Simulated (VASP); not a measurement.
# Timings for VCuCdO4: PBE and r²SCAN

The system is a crystal of composition VCuCdO4. A run at the r²SCAN+U level (14 atoms, 5×5×4 k mesh) needed 64 min in VASP, with 1 MPI rank on an AMD EPYC (Zen 5).

Cell: 14 atoms, space group Cmcm, edges of 5.414, 5.414 and 6.635 Å, angles of 90°, 90° and 113.7°, 12.72 Å³ per atom. Single points with forces, stress, populations and fields on a grid, computed with VASP 6.6.1. Settings: a 5×5×4 k mesh; spin-polarised.

| Method | Basis | Gap (eV) | Pressure (GPa) | Largest force (eV/Å) | Wall time | Hardware | Notes |
| --- | --- | --- | --- | --- | --- | --- | --- |
| PBE+U | PAW (Cd, Cu, O, V_sv), 600 eV | 1.31 | 6.3 | 1.848 | 20 min | 1 MPI rank, Intel Xeon | U = 3.1 eV on V |
| r²SCAN+U | PAW (Cd, Cu, O, V_sv), 660 eV | 1.45 | 0.5 | 1.437 | 64 min | 1 MPI rank, AMD EPYC (Zen 5) | U = 1 eV on V |

No cost ratio is given, since the runs differ in hardware and settings. The forces show that the atoms are well away from equilibrium. The time of r²SCAN+U includes a first step with PBE, which took 19 min.

Each step of the r²SCAN+U run was launched with `mpirun -np 1 vasp_std > vasp.out`.

Times are wall-clock times, each measured once on a shared host, where other jobs can slow it. Gaps are read on the k mesh, which can miss the band edges. Results belong to these settings; their convergence is not shown here.
